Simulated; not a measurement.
# The cost of calculations on CH4LiO

CH4LiO has 7 atoms, and is taken here with a charge of +1 and with spin multiplicity 1. A run at the CCSD(T)/def2-TZVPP level (137 basis functions) needed 12 s, on 2 threads of an Arm Neoverse V2. Every run below took under a minute.

Neighbour distances: Li–O 1.83 Å, O–H 0.96 Å, C–H 1.12 Å. No bond of normal length joins LiH2O and CH2, which come within 2.27 Å. Single points, computed with an electronic-structure code. Settings: def2-TZVPP (137 functions). Each run used 2 threads of an Arm Neoverse V2.
- PBE-D4: 0.95 s; energy −122.77945 hartree
- r²SCAN-D4: 1.8 s; energy −122.87240 hartree
- B3LYP-D4: 1.5 s; energy −122.96676 hartree
- PBE0-D4: 0.95 s; energy −122.79242 hartree, HOMO–LUMO gap 3.67 eV
- ωB97M-V: 5.0 s; energy −122.89213 hartree
- CCSD(T) (2 frozen orbitals): 12 s; energy −122.72671 hartree, correlation energy −0.47910 hartree

At the same numerical settings on the same kind of machine, ωB97M-V took about 2.8 times as long as r²SCAN-D4, and CCSD(T) about 6.5 times. No ratio to r²SCAN-D4 is drawn for PBE0-D4, because of a very short run.

The CCSD(T) run was launched with `dft run in.yaml --threads 2 --pin off --events-out ev --progress --plain --max-ram 4352MiB`.

Each time is the wall time of a single run on a host shared with other jobs, which makes it rough. The program was a development build of December 2026, and later builds may differ in speed. Unless noted, its times include a search for a lower state from other starts. The results hold for the settings shown, and need not be converged.
